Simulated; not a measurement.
# AlSi2NH6S: results and run times by method

AlSi2NH6S has 11 atoms, and is taken here as neutral and with spin multiplicity 1. A run at the CCSD(T)/def2-TZVPP level (283 basis functions) finished in 2.6 min, on 4 threads of an Arm Neoverse V1.

Neighbour distances include: Al–S 2.18 Å, Si–Si 2.36 Å, Al–Si 2.42 to 2.82 Å, Si–N 1.75 Å. Single points, computed with an electronic-structure code. Each one ran with 4 threads of an Arm Neoverse V1.

| Method | Basis | Energy (hartree) | Correlation energy (hartree) | HOMO–LUMO gap (eV) | Dipole (D) | Wall time | Notes |
| --- | --- | --- | --- | --- | --- | --- | --- |
| PBE-D4 | def2-TZVPP (283 functions) | −1277.46377 | – | 4.07 | 0.23 | 3.4 s | also forces |
| r²SCAN-D4 | def2-TZVPP (283 functions) | −1277.99862 | – | 4.43 | 0.21 | 7.0 s | also forces |
| B3LYP-D4 | def2-TZVPP (283 functions) | −1278.23193 | – | 5.45 | 0.17 | 7.5 s | also forces |
| PBE0-D4 | def2-TZVPP (283 functions) | −1277.58072 | – | 5.77 | – | 4.5 s |  |
| ωB97X-V | def2-TZVPP (283 functions) | −1277.92162 | – | 9.85 | – | 12 s |  |
| B2PLYP | def2-TZVPP (283 functions) | −1277.59875 | – | – | – | 7.5 s | 21 frozen orbitals |
| MP2 | def2-QZVPP (517 functions) | −1276.21569 | −0.75508 | – | – | 27 s | 21 frozen orbitals |
| CCSD(T) | def2-TZVPP (283 functions) | −1276.21948 | −0.79719 | – | – | 2.6 min | 21 frozen orbitals |

With matching settings and hardware, r²SCAN-D4/def2-TZVPP took about 2.1 times as long as PBE-D4/def2-TZVPP, and B3LYP-D4/def2-TZVPP about 2.2 times. No ratio to PBE-D4/def2-TZVPP is drawn for the other higher levels, since the runs differ in settings.

The CCSD(T)/def2-TZVPP run was launched with `dft run in.yaml --threads 4 --pin off --events-out ev --progress --plain --max-ram 10444MiB`.

Times are wall-clock times, each measured once on a host shared with other jobs, which makes it rough. The times of the program are those of a development build of December 2026. Unless noted, its times include a search for a lower state from other starts. The results hold for the settings shown, and need not be converged.
